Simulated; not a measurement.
# Timings for C4H8Cu: PBE, PBE0 and more

C4H8Cu has 13 atoms, and is taken here with a charge of +1 and with spin multiplicity 3, which need not be its ground state. A run at the PBE0-D4/def2-TZVP level (217 basis functions) finished in 9.5 s, on 4 threads of an Arm Neoverse V2. Every run below took under ten seconds.

Neighbour distances: Cu–C 2.14 Å, C–C 1.36 Å, C–H 1.10 Å. Single points, run with an electronic-structure code. Settings: def2-TZVP (217 functions); unrestricted; no search from other starts. Each one ran with 4 threads of an Arm Neoverse V2.
- PBE-D4 (started from an earlier run): 5.5 s; energy −1796.95072 hartree
- r²SCAN-D4 (started from an earlier run): 8.5 s; energy −1797.30528 hartree
- PBE0-D4: 9.5 s; energy −1796.96691 hartree

No ratio to PBE-D4 is drawn for r²SCAN-D4 or PBE0-D4, because of different settings or a start from an earlier run.

The PBE0-D4 run was launched with `dft run in.yaml --threads 4 --pin off --events-out ev --progress --plain --max-ram 4787MiB`.

Each time is the wall time of a single run on a shared host, where other jobs can slow it. The program was a development build of December 2026, and later builds may differ in speed. Results belong to these settings; their convergence is not shown here.
